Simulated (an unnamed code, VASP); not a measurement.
# ZrS2 at 6 levels of theory: results, times and hardware

The system is a slab of composition ZrS2. A run at the HSE06 level (3 atoms, 6×6×1 k mesh) took 70 s in the unnamed code, on 4 threads of an Arm Neoverse V1.

Cell: 3 atoms, edges of 3.578, 3.578 and 30.932 Å, angles of 90°, 90° and 120°. Single points with forces and stress, computed with the unnamed code. Settings: no spin polarisation.

| Method | Basis | k mesh | Gap (eV) | Largest force (eV/Å) | Wall time | Hardware | Notes |
| --- | --- | --- | --- | --- | --- | --- | --- |
| PBE | PAW, 420 eV | 6×6×1 | 1.06 | 0.119 | 1.9 s | 4 threads, Arm Neoverse V1 | also fields on a grid |
| r²SCAN | PAW, 500 eV | 12×12×1 | 1.31 | 0.003 | 9.8 s | 4 threads, Arm Neoverse V1 | also bands on a path |
| HF | PAW, 420 eV | 6×6×1 | 7.96 | 0.122 | 23 s | 1 × NVIDIA H100 + 2 threads, AMD EPYC 7R13 (Zen 3) | also bands on a path and fields on a grid |
| HSE06 | PAW, 420 eV | 6×6×1 | 1.89 | 0.161 | 70 s | 4 threads, Arm Neoverse V1 | also fields on a grid |
| PBE0 | PAW, 420 eV | 6×6×1 | 2.60 | 0.166 | 21 s | 1 × NVIDIA H100 + 2 threads, AMD EPYC 7R13 (Zen 3) | also bands on a path |

At the same numerical settings on the same kind of machine, HSE06 took about 37 times as long as PBE. No ratio to PBE is drawn for r²SCAN or PBE0, since the runs differ in hardware or settings. The gap is 0.83 eV wider with HSE06 than with PBE.

The cell is the same as above. Single points with forces and stress, run with VASP 6.6.1. Settings: a 6×6×1 k mesh; no spin polarisation.

| Method | Basis | Gap (eV) | Largest force (eV/Å) | Notes |
| --- | --- | --- | --- | --- |
| PBE | PAW (S, Zr_sv), 400 eV | 1.07 | 0.121 | also fields on a grid |
| r²SCAN | PAW (S, Zr_sv), 440 eV | 1.38 | 0.011 |  |
| HSE06 | PAW (S, Zr_sv), 400 eV | 1.90 | 0.169 |  |

From PBE to HSE06 the gap goes from 1.07 to 1.90 eV.

The starting cell is the same as above. Relaxation of the atoms and part of the cell, computed with the unnamed code. Settings: plane waves to 420 eV with PAW; a 6×6×1 k mesh; no spin polarisation. HSE06 took 60 s on one NVIDIA H100 GPU and 2 threads of an AMD EPYC 7R13 (Zen 3). Result: gap 1.88 eV.

Another structure of this composition, at the start: 3 atoms, edges of 3.575, 3.575 and 30.932 Å, angles of 90°, 90° and 120°. Relaxations of the atoms and part of the cell, computed with the unnamed code. Settings: a 12×12×1 k mesh; no spin polarisation. Each one ran with one NVIDIA H100 GPU and 2 threads of an AMD EPYC 7R13 (Zen 3).

| Method | Basis | Gap (eV) | Wall time | Notes |
| --- | --- | --- | --- | --- |
| PBEsol | PAW, 420 eV | 0.94 | 8.5 s |  |
| r²SCAN | PAW, 500 eV | 1.31 | 21 s | also fields on a grid |

No ratio is drawn from the two times, since the runs differ in settings.

The HSE06 (unnamed code, single point) run was launched with `dft run input.yaml --threads 4 --pin off --max-ram 4608MiB --backend cpu --events-out ev --progress --plain --runs-dir out`.

Each time is the wall time of a single run on a host shared with other jobs, which makes it rough. Other jobs may have used the GPU too. The times of the unnamed code are those of a development build of December 2026. Gaps lie between the cell's highest filled and lowest empty level on the k mesh. Results belong to these settings; their convergence is not shown here.
